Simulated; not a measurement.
# Ti24H2O47 at 2 levels of theory: results, times and hardware

The system is a supercell of composition Ti24H2O47 with a charge of +1 per cell. A run at the r²SCAN level (73 atoms, 1×1×1 shifted k mesh) finished in 6.2 s, on one NVIDIA GB200 GPU and 8 threads of an Arm Neoverse V2.

Starting cell: 73 atoms, edges of 9.183, 9.183 and 8.817 Å, angles of 90°, 10.18 Å³ per atom. Relaxation of the atoms, computed with an electronic-structure code. Further output: populations. Settings: plane waves to 420 eV with PAW; a 1×1×1 shifted k mesh; spin-polarised; symmetry off. PBEsol took 17 s on one NVIDIA GB200 GPU and 8 threads of an Arm Neoverse V2. Result: gap 0.04 eV, net moment 0.98 μB.

Cell: 73 atoms, edges of 9.183, 9.183 and 8.817 Å, angles of 90°, 10.18 Å³ per atom. Its atoms' positions may differ from those above. Single point with forces, populations and analysis of states, run with an electronic-structure code. Settings: plane waves to 500 eV with PAW; a 1×1×1 shifted k mesh; spin-polarised; symmetry off. r²SCAN took 6.2 s on one NVIDIA GB200 GPU and 8 threads of an Arm Neoverse V2. Result: gap 0.10 eV, largest force 0.693 eV/Å, net moment 1.00 μB.

The forces show that the atoms are well away from equilibrium.

The r²SCAN run was launched with `dft run in.yaml --threads 8 --pin off --max-ram 118750MiB --runs-dir r --events-out ev --progress --plain --backend cuda --devices 0, --max-vram 170GiB`.

Times are wall-clock times, each measured once on a shared host, where other jobs can slow it. Other jobs may have used the GPU too. The program was a development build of December 2026, and later builds may differ in speed. With spin, its times can include a search for a lower state. Gaps lie between the cell's highest filled and lowest empty level on the k mesh. The 1×1×1 mesh is coarse, and a denser one would cost more. Results belong to these settings; their convergence is not shown here.
